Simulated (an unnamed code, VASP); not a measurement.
# Timings for ScAlN2: PBEsol, HSE06 and more

The system is a crystal of composition ScAlN2. A run at the HSE06 level (8 atoms, 6×4×6 k mesh) took 56 s in the unnamed code, on 8 threads of an Intel Xeon 6975P-C (Granite Rapids).

Cell: 8 atoms, space group C2/m, edges of 3.467, 6.167 and 5.585 Å, angles of 124.2°, 108.1° and 90°, 11.45 Å³ per atom. Single points with forces and stress, run with the unnamed code. Settings: no spin polarisation.
- PBEsol (plane waves to 420 eV with PAW (an earlier set); 6×4×6 mesh): 3.1 s on 4 threads of an Arm Neoverse V1; gap 1.43 eV, pressure 0.0 GPa, largest force 0.001 eV/Å
- r²SCAN (plane waves to 500 eV with PAW (an earlier set); 8×6×8 mesh): 5.9 s on 4 threads of an Intel Xeon 6975P-C (Granite Rapids); gap 2.03 eV, pressure 1.6 GPa, largest force 0.203 eV/Å
- HSE06 (plane waves to 420 eV with PAW (an earlier set); 6×4×6 mesh; also bands on a path): 56 s on 8 threads of an Intel Xeon 6975P-C (Granite Rapids); gap 2.71 eV, pressure 0.6 GPa, largest force 0.109 eV/Å

No ratio to PBEsol is drawn for r²SCAN or HSE06, since the runs differ in hardware and settings. The gap is 1.28 eV wider with HSE06 than with PBEsol.

Starting cell: 8 atoms, space group C2/m, edges of 3.331, 5.769 and 6.126 Å, angles of 118.1°, 105.8° and 90°, 12.35 Å³ per atom. Relaxations of cell and atoms, computed with VASP 6.6.1. Settings: a 6×6×6 k mesh; no spin polarisation.
- PBEsol (plane waves to 600 eV with PAW (Al, N, Sc_sv)): relaxed volume 11.47 Å³/atom, gap 1.40 eV
- r²SCAN (plane waves to 660 eV with PAW (Al, N, Sc_sv)): relaxed volume 11.59 Å³/atom, gap 1.85 eV

r²SCAN includes a first relaxation with PBE.

The HSE06 run was launched with `dft run input.yaml --threads 8 --pin off --max-ram 22528MiB --backend cpu --events-out ev --progress --plain --runs-dir out`.

Times are wall-clock times, each measured once on a shared host, where other jobs can slow it. The unnamed code was a development build of December 2026, and later builds may differ in speed. Gaps are read on the k mesh, which can miss the band edges. The results hold for the settings shown, and need not be converged.
